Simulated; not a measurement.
# What PBE and r²SCAN cost for Zr8TiO16

The system is a supercell of composition Zr8TiO16 with a charge of +1 per cell. A run at the r²SCAN level (25 atoms, 1×1×1 shifted k mesh) finished in 4.1 s, on 8 threads of an AMD EPYC 9R45 (Zen 5). Every run below took under ten seconds.

Cell: 25 atoms, edges of 7.358 Å, angles of 121°, 121° and 88.2°, 11.08 Å³ per atom. Single points with forces, run with an electronic-structure code. Settings: a 1×1×1 shifted k mesh; spin-polarised; total moment held. Each run used 8 threads of an AMD EPYC 9R45 (Zen 5).
- LDA (plane waves to 420 eV with PAW (an earlier set)): 1.9 s; gap 0.45 eV, net moment 1.00 μB
- PBE (plane waves to 550 eV with PAW (an earlier set)): 2.1 s; gap 0.61 eV, largest force 0.021 eV/Å, net moment 1.00 μB
- r²SCAN (plane waves to 500 eV with PAW (an earlier set)): 4.1 s; gap 0.78 eV, largest force 0.153 eV/Å, net moment 1.00 μB

No ratio to PBE is drawn for r²SCAN, since the runs differ in settings.

The r²SCAN run was launched with `dft run input.yaml --threads 8 --pin off --max-ram 18841MiB --backend cpu --events-out ev --progress --plain --runs-dir out`.

Times are wall-clock times, each measured once on a host shared with other jobs, which makes it rough. The program was a development build of December 2026, and later builds may differ in speed. With spin, its times can include a search for a lower state. Gaps lie between the cell's highest filled and lowest empty level on the k mesh. The 1×1×1 mesh is coarse, and a denser one would cost more. Some runs may not have reached the lowest state. The results hold for the settings shown, and need not be converged.
